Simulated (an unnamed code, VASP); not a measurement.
# AlBO3: results and run times by method

The system is a crystal of composition AlBO3. A run at the HSE06 level (10 atoms, 4×4×4 k mesh) took 3.1 min in the unnamed code, on 4 threads of an Intel Xeon at 2.5 GHz (Skylake/Cascade Lake).

Cell: 10 atoms, space group R-3c, edges of 5.259 Å, angles of 50.2°, 7.91 Å³ per atom. Single points with forces, stress and bands on a path, computed with the unnamed code. Settings: no spin polarisation. Each run used 4 threads of an Intel Xeon at 2.5 GHz (Skylake/Cascade Lake).

| Method | Basis | k mesh | Gap (eV) | Pressure (GPa) | Largest force (eV/Å) | Wall time |
| --- | --- | --- | --- | --- | --- | --- |
| PBE | PAW, 420 eV | 8×8×8 | 5.96 | 7.0 | 0.144 | 8.8 s |
| r²SCAN | PAW, 500 eV | 8×8×8 | 6.86 | 0.0 | 0.001 | 16 s |
| HSE06 | PAW, 420 eV | 4×4×4 | 7.94 | −1.1 | 0.134 | 3.1 min |
| PBE0 | PAW, 420 eV | 4×4×4 | 8.72 | −1.1 | 0.132 | 2.5 min |

No ratio to PBE is drawn for r²SCAN, HSE06 or PBE0, since the runs differ in settings.

Starting cell: 10 atoms, space group R-3c, edges of 4.488, 4.488 and 5.285 Å, angles of 64.9°, 115.1° and 120°, 8.04 Å³ per atom. Relaxation of the atoms, run with VASP 6.6.1. Settings: plane waves to 520 eV with PAW (Al, B, O); a 5×5×5 k mesh; no spin polarisation. r²SCAN result: gap 6.81 eV.

The HSE06 run was launched with `dft run input.yaml --threads 4 --pin off --max-ram 6451MiB --backend cpu --events-out ev --progress --plain --runs-dir out`.

Each time is the wall time of a single run on a shared host, where other jobs can slow it. The times of the unnamed code are those of a development build of December 2026. Gaps are read on the k mesh, which can miss the band edges. The results hold for the settings shown, and need not be converged.
